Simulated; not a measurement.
# CH2F2OS: results and run times by method

CH2F2OS (SMILES OSC(F)F) has 7 atoms, and is taken here as neutral and with spin multiplicity 1. A run at the CCSD(T)/def2-SVP level (84 basis functions) finished in 8.1 s, on 1 thread of an AMD EPYC (Zen 3). Every run below took under ten seconds.

Neighbour distances include: S–O 1.68 Å, C–S 1.82 Å, C–F 1.35 to 1.36 Å, O–H 0.97 Å. Single points, computed with an electronic-structure code. Each run used 1 thread of an AMD EPYC (Zen 3).
- MP2 (def2-TZVPP, 194 functions; 9 frozen orbitals): 6.3 s; energy −711.48818 hartree, correlation energy −1.07516 hartree
- CCSD(T) (def2-SVP, 84 functions; 9 frozen orbitals): 8.1 s; energy −710.73964 hartree, correlation energy −0.86814 hartree

No ratio is drawn from the two times, since the runs differ in settings.

Another geometry was used too. Neighbour distances include: S–O 1.63 Å, C–S 1.83 Å, C–F 1.34 to 1.35 Å, O–H 0.97 Å. Single point, computed with an electronic-structure code. Settings: def2-SVP (84 functions); no search from other starts. r²SCAN-D4 took 3.9 s on 1 thread of an AMD EPYC (Zen 3). Result: energy −711.82799 hartree.

The CCSD(T)/def2-SVP run was launched with `dft run input.yaml --threads 1 --pin off --max-ram 2610MiB --events-out events.jsonl --progress --plain --runs-dir runs`.

Times are wall-clock times, each measured once on a host shared with other jobs, which makes it rough. The program was a development build of December 2026, and later builds may differ in speed. Unless noted, its times include a search for a lower state from other starts. The results hold for the settings shown, and need not be converged.
